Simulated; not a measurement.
# RuAl30O48: results and run times by method

The system is a supercell of composition RuAl30O48 with a charge of −2 per cell. A run at the r²SCAN level (79 atoms, 1×1×1 k mesh) needed 18 s, on one NVIDIA H100 GPU and 4 threads of an AMD EPYC 7R13 (Zen 3). Every run below took under a minute.

Cell: 79 atoms, edges of 10.361 Å, angles of 55.3°, 8.87 Å³ per atom. Single points with forces, computed with an electronic-structure code. Settings: a 1×1×1 k mesh; spin-polarised; total moment held. Each one ran with one NVIDIA H100 GPU and 4 threads of an AMD EPYC 7R13 (Zen 3).
- PBE (plane waves to 420 eV with PAW (an earlier set); started from an earlier run): 4.7 s; gap 0.16 eV, largest force 0.018 eV/Å, net moment 2.00 μB
- r²SCAN (plane waves to 500 eV with PAW (an earlier set)): 18 s; gap 0.64 eV, largest force 0.289 eV/Å, net moment 2.00 μB

No ratio is drawn from the two times, since the runs differ in settings.

Each time is the wall time of a single run on a host shared with other jobs, which makes it rough. Other jobs may have used the GPU too. The times of the program are those of a development build of December 2026. With spin, its times can include a search for a lower state. Gaps lie between the cell's highest filled and lowest empty level on the k mesh. The 1×1×1 mesh is coarse, and a denser one would cost more. The results hold for the settings shown, and need not be converged.
